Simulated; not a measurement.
# Timings for InAlOF2: r²SCAN and PBE0

InAlOF2 (SMILES [F][Al]([F])[O][In]) has 5 atoms, and is taken here as neutral and with spin multiplicity 3, which need not be its ground state. A run at the PBE0/def2-TZVPD level (219 basis functions) finished in 34 s, on 1 thread of an AMD EPYC 9R45 (Zen 5).

Neighbour distances: In–O 2.04 Å, Al–F 1.66 Å, Al–O 1.67 Å. Single point, computed with an electronic-structure code. Settings: def2-TZVPD (219 functions); unrestricted; core potential. PBE0 took 34 s on 1 thread of an AMD EPYC 9R45 (Zen 5). Result: energy −707.35448 hartree.

Another geometry was used too. Neighbour distances: In–O 2.03 Å, Al–F 1.65 Å, Al–O 1.64 Å. Single point, computed with an electronic-structure code. Settings: def2-SVP (86 functions); unrestricted; no search from other starts; core potential. r²SCAN-D4 took 4.2 s on 1 thread of an AMD EPYC 9R45 (Zen 5). Result: energy −707.22234 hartree.

The PBE0/def2-TZVPD run was launched with `dft run input.yaml --threads 1 --pin off --max-ram 2610MiB --events-out events.jsonl --progress --plain --runs-dir runs`.

Times are wall-clock times, each measured once on a host shared with other jobs, which makes it rough. The program was a development build of December 2026, and later builds may differ in speed. Unless noted, its times include a search for a lower state from other starts. The results hold for the settings shown, and need not be converged.
